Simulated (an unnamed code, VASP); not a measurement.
# The cost of calculations on Cd2SeS

The system is a crystal of composition Cd2SeS. A run at the G₀W₀@PBE level (4 atoms, 4×4×4 k mesh) took 22 min in the unnamed code, on 2 threads of an Arm Neoverse N1.

Cell: 4 atoms, space group R3m, edges of 7.362 Å, angles of 33.5°, 27.09 Å³ per atom. Single points, run with the unnamed code. Settings: no spin polarisation.
- PBE (plane waves to 420 eV with PAW; 8×8×8 mesh; also forces, stress, bands on a path and fields on a grid): 39 s on 2 threads of an Arm Neoverse N1; gap 0.68 eV, pressure 1.4 GPa, largest force 0.013 eV/Å
- r²SCAN (plane waves to 500 eV with PAW; 8×8×8 mesh; also forces, stress and bands on a path): 62 s on 2 threads of an Arm Neoverse N1; gap 1.14 eV, pressure 0.0 GPa, largest force 0.004 eV/Å
- HSE06 (plane waves to 420 eV with PAW; 4×4×4 mesh; also forces and stress): 33 s on 4 threads of an Arm Neoverse V1; gap 1.63 eV, pressure 0.3 GPa, largest force 0.017 eV/Å
- G₀W₀@PBE (plane waves to 420 eV with PAW; 4×4×4 mesh; 323 empty bands; screening to 120 eV; contour deformation): 22 min on 2 threads of an Arm Neoverse N1; gap 1.31 eV

No ratio to PBE is drawn for r²SCAN, HSE06 or G₀W₀@PBE, since the runs differ in hardware or settings. The 1.31 eV of G₀W₀@PBE is a quasiparticle gap; its starting point has 0.67 eV.

Starting cell: 4 atoms, space group R3m, edges of 7.296 Å, angles of 33.5°, 26.37 Å³ per atom. Relaxation of cell and atoms, run with VASP 6.6.1. Settings: plane waves to 550 eV with PAW (Cd, S, Se); a 6×6×6 k mesh; no spin polarisation. r²SCAN+rVV10 result: relaxed volume 26.84 Å³/atom, gap 1.09 eV.

r²SCAN+rVV10 includes a first relaxation with PBE.

The G₀W₀@PBE run was launched with `dft run input.yaml --threads 2 --pin off --max-ram 2211MiB --backend cpu --events-out ev --progress --plain --runs-dir out`.

Each time is the wall time of a single run on a shared host, where other jobs can slow it. The times of the unnamed code are those of a development build of December 2026. Gaps are read on the k mesh, which can miss the band edges. Results belong to these settings; their convergence is not shown here.
